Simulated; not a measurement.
# CH5GeN at 6 levels of theory: results, times and hardware

CH5GeN has 8 atoms, and is taken here as neutral and with spin multiplicity 1. A run at the CCSD(T)/def2-TZVPP level (180 basis functions) took 66 s, on 2 threads of an Arm Neoverse V1.

Neighbour distances include: Ge–N 2.11 Å, Ge–C 2.02 Å, C–N 1.48 Å, Ge–H 1.60 Å. Single points, computed with an electronic-structure code. Settings: def2-TZVPP (180 functions). Hardware for each run: 2 threads of an Arm Neoverse V1.
- PBE-D4: 2.0 s; energy −2172.43668 hartree
- r²SCAN-D4: 4.7 s; energy −2172.80219 hartree
- B3LYP-D4: 3.1 s; energy −2172.92972 hartree
- PBE0-D4: 3.1 s; energy −2172.49670 hartree, HOMO–LUMO gap 5.49 eV
- ωB97M-V: 9.0 s; energy −2172.70505 hartree
- CCSD(T) (11 frozen orbitals): 66 s; energy −2171.27272 hartree, correlation energy −0.68726 hartree

At the same numerical settings on the same kind of machine, r²SCAN-D4 took about 2.3 times as long as PBE-D4, ωB97M-V about 4.5 times and CCSD(T) about 33 times.

The CCSD(T) run was launched with `dft run in.yaml --threads 2 --pin off --events-out ev --progress --plain --max-ram 4352MiB`.

Times are wall-clock times, each measured once on a host shared with other jobs, which makes it rough. The program was a development build of December 2026, and later builds may differ in speed. Unless noted, its times include a search for a lower state from other starts. The results hold for the settings shown, and need not be converged.
